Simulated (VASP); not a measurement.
# Timings for RhSb: PBE and r²SCAN

The system is a crystal of composition RhSb. A run at the r²SCAN level (2 atoms, 12×12×12 k mesh) needed 2.2 min in VASP, with 1 MPI rank on an AMD EPYC (Zen 5). Every run below took under five minutes.

Cell: 2 atoms, space group Fm-3m, edges of 3.833 Å, angles of 60°, 19.91 Å³ per atom. Single points, computed with VASP 6.6.1. Settings: no spin polarisation. Hardware for each run: 1 MPI rank on an AMD EPYC (Zen 5).
- PBE (plane waves to 500 eV with PAW (Rh_pv, Sb); 6×6×6 mesh): 5.8 s; no gap, pressure 0.1 GPa
- r²SCAN (plane waves to 550 eV with PAW (Rh_pv, Sb); 12×12×12 mesh; also fields on a grid): 2.2 min; no gap, pressure −2.6 GPa

No cost ratio is given, since the runs differ in settings. The time of r²SCAN includes a first step with PBE, which took 31 s.

Each step of the r²SCAN run was launched with `mpirun -np 1 vasp_std > vasp.out`.

Each time is the wall time of a single run on a shared host, where other jobs can slow it. Results belong to these settings; their convergence is not shown here.
